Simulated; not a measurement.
What r²SCAN and CCSD(T) cost for C6H10Si

C6H10Si (SMILES C#C[Si](C)(C)C=C) has 17 atoms, and is taken here as neutral and with spin multiplicity 1. A run at the CCSD(T)/def2-SVP level (152 basis functions) took 96 s, on 2 threads of an Intel Xeon at 2.5 GHz (Skylake/Cascade Lake). Every run below took under five minutes.

Neighbour distances: Si–C 1.85 to 1.88 Å, C–C 1.22 to 1.34 Å, C–H 1.07 to 1.10 Å. Single points, run with an electronic-structure code. Each one ran with 2 threads of an Intel Xeon at 2.5 GHz (Skylake/Cascade Lake).

Method   Basis                       Energy (hartree)  Correlation energy (hartree)  Wall time  Notes
MP2      def2-TZVPP (368 functions)  −523.11888        −1.09892                      65 s       11 frozen orbitals
CCSD(T)  def2-SVP (152 functions)    −522.66484        −1.00967                      96 s       11 frozen orbitals

No cost ratio is given, since the runs differ in settings.

Another geometry was used too. Neighbour distances: Si–C 1.86 to 1.91 Å, C–C 1.20 to 1.32 Å, C–H 1.05 to 1.09 Å. Single point, computed with an electronic-structure code. Settings: def2-SVP (152 functions); no search from other starts. r²SCAN-D4 took 6.0 s on 2 threads of an Intel Xeon at 2.5 GHz (Skylake/Cascade Lake). Result: energy −523.65072 hartree, HOMO–LUMO gap 5.62 eV.

The CCSD(T)/def2-SVP run was launched with:
    dft run input.yaml --threads 2 --pin off --max-ram 5220MiB --events-out events.jsonl --progress --plain --runs-dir runs

Each time is the wall time of a single run on a shared host, where other jobs can slow it. The program was a development build of December 2026, and later builds may differ in speed. Unless noted, its times include a search for a lower state from other starts. The results hold for the settings shown, and need not be converged.
